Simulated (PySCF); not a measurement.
# C6H9BGeO at 2 levels of theory: results, times and hardware

C6H9BGeO (SMILES [GeH3][O]C1=CC=CBC=C1) has 18 atoms, and is taken here as neutral and with spin multiplicity 1. An NMR calculation at the PBE0/pcSseg-1 level (222 basis functions) needed 2.8 min in PySCF, on 1 thread of an Intel Xeon at 2.5 GHz. Every run below took under five minutes.

Neighbour distances include: Ge–O 1.81 Å, C–O 1.34 Å, C–C 1.37 to 1.43 Å, B–C 1.52 to 1.53 Å. NMR calculations, run with PySCF 2.14.0 (with in-house routines). Settings: pcSseg-1 (222 functions); density fitting. Each one ran with 1 thread of an Intel Xeon at 2.5 GHz.
- PBE0 (also field gradients, a triplet excitation and fields on a grid): 2.8 min; mean C shielding 31.9 ppm, mean H shielding 24.53 ppm, HOMO–LUMO gap 4.88 eV
- ωB97X-D: 2.5 min; mean C shielding 31.6 ppm, mean H shielding 24.71 ppm, HOMO–LUMO gap 8.22 eV

No ratio is drawn from the two times, since the runs differ in settings.

Times are wall-clock times, each measured once on a shared host, where other jobs can slow it. The results hold for the settings shown, and need not be converged.
